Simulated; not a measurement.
# How long does CCSD(T) take for P2F?

P2F has 3 atoms, and is taken here as neutral and with spin multiplicity 2. A run at the CCSD(T)/def2-QZVPP level (197 basis functions) took 5.9 min, on 4 threads of an Arm Neoverse V1. Every run below took under ten minutes.

Neighbour distances: P–P 2.28 Å, P–F 1.61 Å. Single points, run with an electronic-structure code.

| Method | Basis | Energy (hartree) | Correlation energy (hartree) | Wall time | Hardware | Notes |
| --- | --- | --- | --- | --- | --- | --- |
| PBE | cc-pVDZ (50 functions) | −782.10087 | – | 9.5 s | 1 thread, Intel Xeon at 2.5 GHz | unrestricted |
| revPBE | cc-pVDZ (50 functions) | −782.34665 | – | 10 s | 1 thread, Intel Xeon at 2.5 GHz | unrestricted |
| r²SCAN | cc-pVDZ (50 functions) | −782.41036 | – | 11 s | 1 thread, Intel Xeon at 2.5 GHz | unrestricted |
| HF | cc-pVDZ (50 functions) | −780.90259 | – | 8.5 s | 1 thread, Intel Xeon at 2.5 GHz | unrestricted |
| B3LYP | cc-pVDZ (50 functions) | −782.53504 | – | 6.5 s | 1 thread, Intel Xeon at 2.5 GHz | unrestricted |
| PBE0 | cc-pVDZ (50 functions) | −782.14839 | – | 9.5 s | 1 thread, Intel Xeon at 2.5 GHz | unrestricted |
| ωB97M-V | cc-pVDZ (50 functions) | −782.43604 | – | 23 s | 1 thread, Intel Xeon at 2.5 GHz | unrestricted |
| PBE-QIDH | cc-pVDZ (50 functions) | −781.91172 | – | 19 s | 1 thread, Intel Xeon at 2.5 GHz | 11 frozen orbitals; unrestricted |
| MP2 | 6-31G (35 functions) | −780.96543 | −0.19112 | 20 s | 1 thread, Intel Xeon at 2.5 GHz | 11 frozen orbitals; unrestricted; also forces |
| RPA@PBE | cc-pVDZ (50 functions) | −781.47379 | −0.63690 | 14 s | 1 thread, Intel Xeon at 2.5 GHz | 11 frozen orbitals; unrestricted |
| FIC-NEVPT4(SD)(3,3) | 6-31G (35 functions) | −780.99309 | – | 2.6 s | 1 thread, Intel Xeon at 2.5 GHz | frozen core; restricted open-shell; no search from other starts |
| CCSD(T) | cc-pVDZ (50 functions) | −781.31057 | −0.40798 | 1.9 min | 1 thread, Intel Xeon at 2.5 GHz | 11 frozen orbitals; unrestricted |
| CCSD(T) | def2-TZVPP (115 functions) | −781.50144 | −0.53190 | 30 s | 1 × NVIDIA H100 + 2 threads, AMD EPYC 7R13 (Zen 3) | 11 frozen orbitals; unrestricted |
| CCSD(T) | def2-QZVPP (197 functions) | −781.56880 | −0.57440 | 5.9 min | 4 threads, Arm Neoverse V1 | 11 frozen orbitals; unrestricted |
| CCSDT(Q) | cc-pVDZ (50 functions) | −781.31771 | −0.41511 | 5.7 min | 1 thread, Intel Xeon at 2.5 GHz | 11 frozen orbitals; unrestricted |

No ratio to PBE/cc-pVDZ is drawn for the higher levels, because of different hardware or settings or searches for a lower state. ⟨S²⟩ of the unrestricted determinant reaches 1.63, against 0.75 for a pure spin state. CCSDT(Q)/cc-pVDZ lies 7.14 millihartree below CCSD(T)/cc-pVDZ. The T1 diagnostic reaches 0.071, so coupled cluster is less dependable here than usual. A busy host probably lengthened several of these runs.

The CCSD(T)/def2-QZVPP run was launched with `dft run in.yaml --threads 4 --pin off --events-out ev --progress --plain --max-ram 9574MiB`.

Each time is the wall time of a single run on a shared host, where other jobs can slow it. Other jobs may have used the GPU too. The times of the program are those of a development build of December 2026. Unless noted, its times include a search for a lower state from other starts. The results hold for the settings shown, and need not be converged.
